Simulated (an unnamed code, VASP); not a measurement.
# Timings for BeC63: HSE06

The system is a supercell of composition BeC63 with a charge of +1 per cell. A run at the HSE06 level (64 atoms, 1×1×1 shifted k mesh) needed 1.7 min in the unnamed code, on 7 threads of an Arm Neoverse V2.

Starting cell: 64 atoms, edges of 7.108 Å, angles of 90°, 5.61 Å³ per atom. Relaxation of the atoms, computed with VASP 6.6.1. Further output: populations. Settings: plane waves to 520 eV with PAW (Be, C); a 1×1×1 shifted k mesh; spin-polarised; symmetry off; PBEsol. Result: net moment 0.95 μB.

Cell: 64 atoms, edges of 7.108 Å, angles of 90°, 5.61 Å³ per atom. Its atoms' positions may differ from those above. Single point with forces, populations and analysis of states, run with the unnamed code. Settings: plane waves to 420 eV with PAW; a 1×1×1 shifted k mesh; spin-polarised; symmetry off. HSE06 took 1.7 min on 7 threads of an Arm Neoverse V2. Result: largest force 0.526 eV/Å.

At one k point in this cell, the results of HSE06 may be off. The forces show that the atoms are well away from equilibrium.

The HSE06 run was launched with `dft run in.yaml --threads 7 --pin off --max-ram 13300MiB --runs-dir r --events-out ev --progress --plain`.

Each time is the wall time of a single run on a shared host, where other jobs can slow it. The times of the unnamed code are those of a development build of December 2026. With spin, its times can include a search for a lower state. The 1×1×1 mesh is coarse, and a denser one would cost more. Some runs may not have reached the lowest state. Results belong to these settings; their convergence is not shown here.
